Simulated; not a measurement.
# What PBE and CCSD(T) cost for C2H3OSi

C2H3OSi has 7 atoms, and is taken here with a charge of −1 and with spin multiplicity 1. A run at the CCSD(T)/def2-TZVPPD level (213 basis functions) finished in 1.8 min, on 2 threads of an Intel Xeon Platinum 8259CL (Cascade Lake). Every run below took under five minutes.

Neighbour distances include: Si–C 1.73 Å, C–O 1.41 Å, C–C 1.31 Å, Si–H 1.55 Å. Single points, run with an electronic-structure code. Settings: def2-TZVPPD (213 functions). Each run used 2 threads of an Intel Xeon Platinum 8259CL (Cascade Lake).

| Method | Energy (hartree) | Correlation energy (hartree) | HOMO–LUMO gap (eV) | Wall time | Notes |
| --- | --- | --- | --- | --- | --- |
| PBE-D4 | −442.42289 | – | – | 5.5 s |  |
| r²SCAN-D4 | −442.62870 | – | – | 9.0 s |  |
| B3LYP-D4 | −442.77478 | – | – | 7.5 s |  |
| PBE0-D4 | −442.44326 | – | 3.69 | 7.0 s |  |
| ωB97M-V | −442.66243 | – | – | 20 s |  |
| CCSD(T) | −441.99194 | −0.74654 | – | 1.8 min | 8 frozen orbitals |

No ratio to PBE-D4 is drawn for the higher levels, because of possibly different loads on the hosts.

The CCSD(T) run was launched with `dft run in.yaml --threads 2 --pin off --events-out ev --progress --plain --max-ram 4352MiB`.

Times are wall-clock times, each measured once on a shared host, where other jobs can slow it. The program was a development build of December 2026, and later builds may differ in speed. Unless noted, its times include a search for a lower state from other starts. The results hold for the settings shown, and need not be converged.
